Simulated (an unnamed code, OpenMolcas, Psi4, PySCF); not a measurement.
C2H2: results and run times by method

C2H2 has 4 atoms, and is taken here with a charge of −1 and with spin multiplicity 2. A run at the CCSD(T)/def2-TZVPPD level (108 basis functions) took 27 s in the unnamed code, on 1 thread of an Arm Neoverse V1. Every run below took under five minutes.

Neighbour distances: C–C 1.20 Å, C–H 1.06 Å. Single points, run with the unnamed code. Settings: unrestricted. Each run used 1 thread of an Arm Neoverse V1.

Method    Basis                        Energy (hartree)  Correlation energy (hartree)  Wall time  Notes
PBE       def2-TZVPPD (108 functions)  −77.19898         –                             19 s
revPBE    def2-TZVPPD (108 functions)  −77.28627         –                             20 s
r²SCAN    def2-TZVPPD (108 functions)  −77.24885         –                             62 s
HF        def2-TZVPPD (108 functions)  −76.78032         –                             5.4 s
B3LYP     def2-TZVPPD (108 functions)  −77.31049         –                             24 s
HSE06     def2-TZVPPD (108 functions)  −77.19689         –                             32 s
ωB97M-V   def2-TZVPPD (108 functions)  −77.25974         –                             42 s
PBE-QIDH  def2-TZVPPD (108 functions)  −77.18480         –                             17 s       2 frozen orbitals
MP2       def2-TZVPPD (108 functions)  −77.09767         −0.31735                      8.1 s      2 frozen orbitals
RPA@PBE   def2-TZVPPD (108 functions)  −77.28749         −0.52351                      23 s       2 frozen orbitals
CCSD(T)   def2-TZVPPD (108 functions)  −77.12683         −0.34651                      27 s       2 frozen orbitals
CCSDT     STO-3G (12 functions)        −75.60710         −0.12640                      1.1 s      2 frozen orbitals
CCSDT(Q)  STO-3G (12 functions)        −75.60761         −0.12691                      2.8 s      2 frozen orbitals
CCSDTQ    STO-3G (12 functions)        −75.60770         −0.12700                      42 s       2 frozen orbitals
full CI   STO-3G (12 functions)        −75.60769         –                             0.89 s     2 frozen orbitals

No ratio to PBE/def2-TZVPPD is drawn for the higher levels, because of different settings or searches for a lower state. The highest filled level lies above zero in at least one run, where the extra charge is then held only by the finite basis. MP2/def2-TZVPPD gives 92 % of the correlation energy of CCSD(T)/def2-TZVPPD.

The geometry is the same as above. Single points, computed with Psi4 1.11. Settings: def2-TZVPPD (108 functions); unrestricted.

Method      Energy (hartree)  Correlation energy (hartree)  Notes
PBE         −77.19898         –                             also forces
r²SCAN      −77.24885         –
HF          −76.72032         –
B3LYP       −77.31049         –
DSD-PBEP86  −77.15359         –                             2 frozen orbitals; density fitting for correlation
MP2         −77.04617         −0.32585                      2 frozen orbitals

No ratio to PBE is drawn for the higher levels, since the runs differ in hardware and settings. The highest filled level lies above zero in at least one run, where the extra charge is then held only by the finite basis.

The geometry is the same as above. Single points, computed with PySCF 2.14.0. Settings: def2-TZVPPD (108 functions); unrestricted.

Method   Energy (hartree)  Correlation energy (hartree)  Notes
PBE      −77.19895         –
r²SCAN   −77.24885         –
ωB97M-V  −77.21867         –
B2PLYP   −77.23250         –                             2 frozen orbitals
CCSD(T)  −77.12678         −0.34646                      2 frozen orbitals

The highest filled level lies above zero in at least one run, where the extra charge is then held only by the finite basis.

The geometry is the same as above. Single points, run with OpenMolcas 26.06. Settings: def2-TZVPPD (108 functions); unrestricted. Each one ran with 1 thread of an Intel Xeon Platinum 8488C (Sapphire Rapids).

Method  Energy (hartree)
PBE     −77.19898
r²SCAN  −77.24885
HF      −76.78032
B3LYP   −77.31049

The highest filled level lies above zero in at least one run, where the extra charge is then held only by the finite basis.

The CCSD(T)/def2-TZVPPD (unnamed code) run was launched with:
    dft run run.yaml --threads 1 --pin off --max-ram 3480MiB --events-out events.jsonl --progress --plain --runs-dir runs

Times are wall-clock times, each measured once on a host shared with other jobs, which makes it rough. The times of the unnamed code are those of a development build of December 2026. Unless noted, its times include a search for a lower state from other starts. Results belong to these settings; their convergence is not shown here.
